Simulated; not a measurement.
InSi2NH8 at 2 levels of theory: results, times and hardware

InSi2NH8 has 12 atoms, and is taken here with a charge of +1 and with spin multiplicity 2. A run at the B2PLYP/def2-mTZVPP level (154 basis functions) finished in 24 s, on 4 threads of an Arm Neoverse V1. Every run below took under a minute.

Neighbour distances: In–N 2.06 Å, Si–N 1.73 Å, In–H 1.71 Å, Si–H 1.49 Å. Single points, computed with an electronic-structure code. Settings: def2-mTZVPP (154 functions); unrestricted; core potential. Hardware for each run: 4 threads of an Arm Neoverse V1.

Method  Energy (hartree)  Wall time  Notes
B3LYP5  −828.27487        15 s
B2PLYP  −827.81321        24 s       15 frozen orbitals; also forces

No cost ratio is given, since the runs differ in settings.

The B2PLYP run was launched with:
    dft run in.yaml --threads 4 --pin off --events-out ev --progress --plain --max-ram 10444MiB

Times are wall-clock times, each measured once on a shared host, where other jobs can slow it. The times of the program are those of a development build of December 2026. Unless noted, its times include a search for a lower state from other starts. The results hold for the settings shown, and need not be converged.
